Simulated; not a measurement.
# The cost of calculations on HfAl6

HfAl6 has 7 atoms, and is taken here as neutral and with spin multiplicity 5, which need not be its ground state. A run at the HSE06-D4/def2-TZVP level (262 basis functions) finished in 28 s, on 4 threads of an Arm Neoverse V1, building on an earlier run.

Neighbour distances: Hf–Al 2.72 to 3.10 Å, Al–Al 2.52 to 2.83 Å. Single points, computed with an electronic-structure code. Settings: def2-TZVP (262 functions); unrestricted; no search from other starts; core potential; started from an earlier run. Each one ran with 4 threads of an Arm Neoverse V1.

| Method | Energy (hartree) | Wall time |
| --- | --- | --- |
| PBE-D4 | −1501.83828 | 13 s |
| r²SCAN-D4 | −1502.45369 | 88 s |
| BHLYP-D4 | −1502.42665 | 68 s |
| HSE06-D4 | −1501.87316 | 28 s |
| PBE0-D4 | −1501.90674 | 41 s |

No ratio to PBE-D4 is drawn for the higher levels, because of a start from an earlier run.

The HSE06-D4 run was launched with `dft run in.yaml --threads 4 --pin off --events-out ev --progress --plain --max-ram 8704MiB`.

Each time is the wall time of a single run on a shared host, where other jobs can slow it. The times of the program are those of a development build of December 2026. Results belong to these settings; their convergence is not shown here.
